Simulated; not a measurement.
# The cost of calculations on Ga4TeO

The system is a crystal of composition Ga4TeO. A run at the r²SCAN level (6 atoms, 6×8×6 k mesh) needed 93 s, on 1 thread of an Arm Neoverse V2.

Starting cell: 6 atoms, space group P2/m, edges of 5.377, 4.689 and 5.669 Å, angles of 90°, 100.8° and 90°, 23.40 Å³ per atom. Relaxation of cell and atoms, computed with an electronic-structure code. Settings: plane waves to 420 eV with PAW; a 4×4×4 k mesh; no spin polarisation. PBE took 4.7 min on 1 thread of an Arm Neoverse V2. Result: relaxed volume 23.06 Å³/atom, no gap.

Another cell: 6 atoms, space group P2/m, edges of 5.174, 4.408 and 6.131 Å, angles of 90°, 87.9° and 90°, 23.29 Å³ per atom. Single point with forces and stress, computed with an electronic-structure code. Settings: plane waves to 500 eV with PAW; a 6×8×6 k mesh; no spin polarisation. r²SCAN took 93 s on 1 thread of an Arm Neoverse V2. Result: no gap, pressure −2.3 GPa, largest force 0.367 eV/Å.

The r²SCAN run was launched with `dft run input.yaml --threads 1 --pin off --max-ram 2560MiB --backend cpu --events-out ev --progress --plain --runs-dir out`.

Times are wall-clock times, each measured once on a shared host, where other jobs can slow it. The times of the program are those of a development build of December 2026. The results hold for the settings shown, and need not be converged.
